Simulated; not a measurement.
# The cost of calculations on Ba3P2

The system is a crystal of composition Ba3P2. A run at the r²SCAN level (5 atoms, 8×8×4 k mesh) took 34 s, on 1 thread of an Intel Xeon Platinum 8375C (Ice Lake). Every run below took under a minute.

Cell: 5 atoms, space group P-4m2, edges of 4.570, 4.570 and 8.733 Å, angles of 90°, 36.47 Å³ per atom. Single points, computed with an electronic-structure code. Settings: an 8×8×4 k mesh; no spin polarisation. Each one ran with 1 thread of an Intel Xeon Platinum 8375C (Ice Lake).

| Method | Basis | Gap (eV) | Pressure (GPa) | Largest force (eV/Å) | Wall time | Notes |
| --- | --- | --- | --- | --- | --- | --- |
| PBE | PAW, 420 eV | 0.15 | – | – | 24 s | started from an earlier run; also analysis of states |
| r²SCAN | PAW, 500 eV | 0.39 | 0.0 | 0.022 | 34 s | also forces and stress |

No ratio is drawn from the two times, since the runs differ in settings.

The r²SCAN run was launched with `dft run input.yaml --threads 1 --pin off --max-ram 2560MiB --backend cpu --events-out ev --progress --plain --runs-dir out`.

Times are wall-clock times, each measured once on a host shared with other jobs, which makes it rough. The program was a development build of December 2026, and later builds may differ in speed. Gaps are read on the k mesh, which can miss the band edges. The results hold for the settings shown, and need not be converged.
